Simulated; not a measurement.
# Timings for Li5NbO5: PBEsol and r²SCAN

The system is a periodic cell of composition Li5NbO5. A relaxation of the atoms at the r²SCAN level (22 atoms, 6×6×4 k mesh) needed 7.1 min, on 4 threads of an Intel Xeon at 2.5 GHz (Skylake/Cascade Lake).

Starting cell: 22 atoms, space group C2/c, edges of 5.508, 5.508 and 9.092 Å, angles of 97.5°, 97.5° and 117°, 10.81 Å³ per atom. Relaxations of the atoms, run with an electronic-structure code. Settings: a 6×6×4 k mesh; no spin polarisation.
- PBEsol (plane waves to 420 eV with PAW): 44 s on 4 threads of an Intel Xeon 6975P-C (Granite Rapids); gap 3.90 eV
- r²SCAN (plane waves to 500 eV with PAW): 7.1 min on 4 threads of an Intel Xeon at 2.5 GHz (Skylake/Cascade Lake); gap 4.39 eV

No cost ratio is given, since the runs differ in hardware and settings.

The r²SCAN run was launched with `dft run input.yaml --threads 4 --pin off --max-ram 10240MiB --backend cpu --events-out ev --progress --plain --runs-dir out`.

Times are wall-clock times, each measured once on a host shared with other jobs, which makes it rough. The times of the program are those of a development build of December 2026. Gaps are read on the k mesh, which can miss the band edges. Results belong to these settings; their convergence is not shown here.
